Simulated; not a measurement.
# CHSiTe at 6 levels of theory: results, times and hardware

CHSiTe has 4 atoms, and is taken here as neutral and with spin multiplicity 2. A run at the CCSD(T)/def2-TZVPP level (137 basis functions) took 63 s, on 2 threads of an Intel Xeon 6975P-C (Granite Rapids). Every run below took under five minutes.

Neighbour distances: Si–Te 2.28 Å, Si–C 1.68 Å, C–H 1.08 Å. Single points, run with an electronic-structure code. Settings: def2-TZVPP (137 functions); unrestricted; core potential. Hardware for each run: 2 threads of an Intel Xeon 6975P-C (Granite Rapids).

| Method | Energy (hartree) | Correlation energy (hartree) | Wall time | Notes |
| --- | --- | --- | --- | --- |
| PBE-D4 | −595.94195 | – | 8.0 s |  |
| r²SCAN-D4 | −596.19698 | – | 16 s |  |
| B3LYP-D4 | −596.25167 | – | 11 s |  |
| PBE0-D4 | −595.97896 | – | 8.5 s |  |
| ωB97M-V | −596.06634 | – | 27 s |  |
| CCSD(T) | −595.01805 | −0.70834 | 63 s | 10 frozen orbitals |

No ratio to PBE-D4 is drawn for the higher levels, because of different settings or searches for a lower state. ⟨S²⟩ of the unrestricted determinant reaches 1.47, against 0.75 for a pure spin state. The T1 diagnostic reaches 0.059, so coupled cluster is less dependable here than usual.

The CCSD(T) run was launched with `dft run in.yaml --threads 2 --pin off --events-out ev --progress --plain --max-ram 4352MiB`.

Times are wall-clock times, each measured once on a shared host, where other jobs can slow it. The program was a development build of December 2026, and later builds may differ in speed. Unless noted, its times include a search for a lower state from other starts. The results hold for the settings shown, and need not be converged.
